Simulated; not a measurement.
# CH3BClNOS: results and run times by method

CH3BClNOS (SMILES NB(Cl)OC=S) has 9 atoms, and is taken here as neutral and with spin multiplicity 1. A run at the CCSD(T)/def2-TZVPP level (250 basis functions) finished in 47 s, on 4 threads of an Intel Xeon 6975P-C (Granite Rapids). Every run below took under a minute.

Neighbour distances include: B–Cl 1.77 Å, C–S 1.61 Å, C–O 1.33 Å, B–O 1.39 Å. Single points, run with an electronic-structure code. Each one ran with 4 threads of an Intel Xeon 6975P-C (Granite Rapids).

| Method | Basis | Energy (hartree) | Correlation energy (hartree) | HOMO–LUMO gap (eV) | Dipole (D) | Wall time | Notes |
| --- | --- | --- | --- | --- | --- | --- | --- |
| BLYP-D4 | def2-TZVPP (250 functions) | −1053.32219 | – | 2.70 | – | 1.2 s |  |
| revPBE-D4 | def2-TZVPP (250 functions) | −1053.16679 | – | 2.75 | – | 1.2 s |  |
| B97M-V | def2-TZVPP (250 functions) | −1053.12064 | – | 3.23 | – | 3.6 s |  |
| r²SCAN-D4 | def2-TZVPP (250 functions) | −1053.20030 | – | 3.09 | 3.89 | 2.3 s | also forces |
| HSE06-D4 | def2-TZVPP (250 functions) | −1052.82660 | – | 4.11 | – | 2.0 s |  |
| PBE0-D4 | def2-TZVPP (250 functions) | −1052.85164 | – | 4.89 | – | 1.8 s |  |
| r²SCAN0-D4 | def2-TZVPP (250 functions) | −1053.16520 | – | 5.12 | – | 2.7 s |  |
| PBE-QIDH | def2-TZVPP (250 functions) | −1052.64584 | – | – | – | 3.3 s | 14 frozen orbitals |
| MP2 | def2-QZVPP (458 functions) | −1052.03931 | −1.13512 | – | – | 14 s | 14 frozen orbitals |
| RPA@PBE | def2-TZVPP (250 functions) | −1052.47465 | −1.67396 | – | – | 3.1 s | 14 frozen orbitals |
| CCSD(T) | def2-TZVPP (250 functions) | −1052.01218 | −1.14074 | – | – | 47 s | 14 frozen orbitals |

At the same numerical settings on the same kind of machine, PBE-QIDH/def2-TZVPP took about 2.7 times as long as BLYP-D4/def2-TZVPP, RPA@PBE/def2-TZVPP about 2.6 times and CCSD(T)/def2-TZVPP about 39 times. No ratio to BLYP-D4/def2-TZVPP is drawn for r²SCAN-D4/def2-TZVPP or MP2/def2-QZVPP, since the runs differ in settings.

The CCSD(T)/def2-TZVPP run was launched with `dft run in.yaml --threads 4 --pin off --events-out ev --progress --plain --max-ram 10444MiB`.

Times are wall-clock times, each measured once on a shared host, where other jobs can slow it. The program was a development build of December 2026, and later builds may differ in speed. Unless noted, its times include a search for a lower state from other starts. Results belong to these settings; their convergence is not shown here.
